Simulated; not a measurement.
# The cost of calculations on C4CoO4

C4CoO4 has 9 atoms, and is taken here with a charge of −1 and with spin multiplicity 3, which need not be its ground state. A run at the PBE0-D4/def2-TZVPD level (356 basis functions) finished in 2.8 min, on 4 threads of an Arm Neoverse V1.

Neighbour distances: Co–C 1.76 Å, C–O 1.17 Å. Single points, computed with an electronic-structure code. Settings: no search from other starts. Hardware for each run: 4 threads of an Arm Neoverse V1.
- PBE-D4 (def2-TZVPD, 356 functions; unrestricted; started from an earlier run): 41 s; energy −1835.68737 hartree
- r²SCAN-D4 (def2-TZVPD, 356 functions; unrestricted; started from an earlier run): 64 s; energy −1836.13737 hartree
- HSE06 (def2-TZVPP, 312 functions; restricted open-shell): 1.7 min; energy −1835.55094 hartree
- PBE0-D4 (def2-TZVPD, 356 functions; unrestricted): 2.8 min; energy −1835.59169 hartree

No ratio to PBE-D4/def2-TZVPD is drawn for r²SCAN-D4/def2-TZVPD, HSE06/def2-TZVPP or PBE0-D4/def2-TZVPD, because of different settings or a start from an earlier run. The highest filled level lies above zero in at least one run, where the extra charge is then held only by the finite basis.

The PBE0-D4/def2-TZVPD run was launched with `dft run in.yaml --threads 4 --pin off --events-out ev --progress --plain --max-ram 4787MiB`.

Times are wall-clock times, each measured once on a host shared with other jobs, which makes it rough. The program was a development build of December 2026, and later builds may differ in speed. Results belong to these settings; their convergence is not shown here.
